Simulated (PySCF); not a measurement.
# C2H6P: results and run times by method

C2H6P (SMILES C1C[PH2+]1) has 9 atoms, and is taken here with a charge of +1 and with spin multiplicity 1. An NMR calculation at the PBE0/pcSseg-1 level (88 basis functions) needed 3.1 s in PySCF, on 1 thread of an Arm Neoverse V1. Every run below took under ten seconds.

Neighbour distances: C–P 1.80 Å, C–C 1.51 Å, P–H 1.40 Å, C–H 1.10 Å. NMR calculation, run with PySCF 2.14.0 (with in-house routines). Settings: pcSseg-1 (88 functions); density fitting. PBE0 took 3.1 s on 1 thread of an Arm Neoverse V1. Result: mean C shielding 177.2 ppm, mean H shielding 27.82 ppm, HOMO–LUMO gap 8.79 eV.

The geometry is the same as above. Single point, run with PySCF 2.14.0 (with in-house routines). Settings: def2-TZVP (135 functions); density fitting; continuum solvent, dichloromethane. ωB97X-D3(BJ) took 3.5 s on 1 thread of an Arm Neoverse V1. Result: energy −421.05882 hartree, HOMO–LUMO gap 13.13 eV.

Each time is the wall time of a single run on a shared host, where other jobs can slow it. Results belong to these settings; their convergence is not shown here.
